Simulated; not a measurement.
# Timings for Ga4O6: PBE, PBE0 and more

Ga4O6 has 10 atoms, and is taken here with a charge of −1 and with spin multiplicity 2. A run at the PBE0-D4/def2-TZVP level (378 basis functions) took 46 s, on 4 threads of an Arm Neoverse V2. Every run below took under five minutes.

Neighbour distances: Ga–Ga 2.63 to 2.64 Å, Ga–O 1.75 to 2.10 Å, O–O 1.59 Å. Single points, run with an electronic-structure code. Settings: def2-TZVP (378 functions); unrestricted; no search from other starts. Hardware for each run: 4 threads of an Arm Neoverse V2.

| Method | Energy (hartree) | Wall time | Notes |
| --- | --- | --- | --- |
| PBE-D4 | −8149.59974 | 16 s | started from an earlier run |
| HF | −8142.51880 | 66 s | started from an earlier run |
| PBE0-D4 | −8149.69785 | 46 s |  |

No ratio to PBE-D4 is drawn for PBE0-D4, since the runs differ in settings. ⟨S²⟩ of the unrestricted determinant reaches 1.06, against 0.75 for a pure spin state.

The PBE0-D4 run was launched with `dft run in.yaml --threads 4 --pin off --events-out ev --progress --plain --max-ram 6963MiB`.

Each time is the wall time of a single run on a host shared with other jobs, which makes it rough. The times of the program are those of a development build of December 2026. The results hold for the settings shown, and need not be converged.
